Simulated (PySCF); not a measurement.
# How long does B3LYP take for HgNH3F3?

HgNH3F3 has 8 atoms, and is taken here with a charge of −1 and with spin multiplicity 1. A run at the B3LYP level (103 basis functions) needed 13 s in PySCF, on 2 threads of an Intel Xeon at 2.5 GHz (Skylake/Cascade Lake), building on an earlier run. Every run below took under a minute.

Neighbour distances: Hg–F 2.11 Å, N–H 1.02 Å. No bond of normal length joins HgF3 and NH3, which come within 2.63 Å. Single points with forces, run with PySCF 2.14.0. Settings: Hg def2-SVP with ECP60, F def2-SVP, N def2-SVP, H def2-SVP (103 functions); density fitting; started from an earlier run. Each run used 2 threads of an Intel Xeon at 2.5 GHz (Skylake/Cascade Lake).
- M06-L: 20 s; energy −509.37720 hartree, HOMO–LUMO gap 4.03 eV
- B3LYP: 13 s; energy −509.36673 hartree, HOMO–LUMO gap 5.28 eV

No cost ratio is given, because of a start from an earlier run.

The B3LYP run was launched with `OMP_NUM_THREADS=2 python run.py`.

Times are wall-clock times, each measured once on a shared host, where other jobs can slow it. Results belong to these settings; their convergence is not shown here.
